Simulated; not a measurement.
# C2H9AlN at 3 levels of theory: results, times and hardware

C2H9AlN has 13 atoms, and is taken here with a charge of −1 and with spin multiplicity 3, which need not be its ground state. A run at the PBE0-D4/def2-TZVPD level (235 basis functions) needed 8.0 s, on 4 threads of an Arm Neoverse V2.

Neighbour distances: Al–N 1.91 Å, C–N 1.43 Å, Al–H 1.65 to 1.66 Å, C–H 1.11 to 1.13 Å. Single points, computed with an electronic-structure code. Settings: def2-TZVPD (235 functions); unrestricted; no search from other starts. Hardware for each run: 4 threads of an Arm Neoverse V2.
- PBE-D4 (started from an earlier run): 7.0 s; energy −378.45978 hartree
- r²SCAN-D4 (started from an earlier run): 10 s; energy −378.66491 hartree
- PBE0-D4: 8.0 s; energy −378.49522 hartree

No ratio to PBE-D4 is drawn for r²SCAN-D4 or PBE0-D4, because of different settings or a start from an earlier run. The highest filled level lies above zero in at least one run, where the extra charge is then held only by the finite basis.

The PBE0-D4 run was launched with `dft run in.yaml --threads 4 --pin off --events-out ev --progress --plain --max-ram 3916MiB`.

Times are wall-clock times, each measured once on a host shared with other jobs, which makes it rough. The program was a development build of December 2026, and later builds may differ in speed. The results hold for the settings shown, and need not be converged.
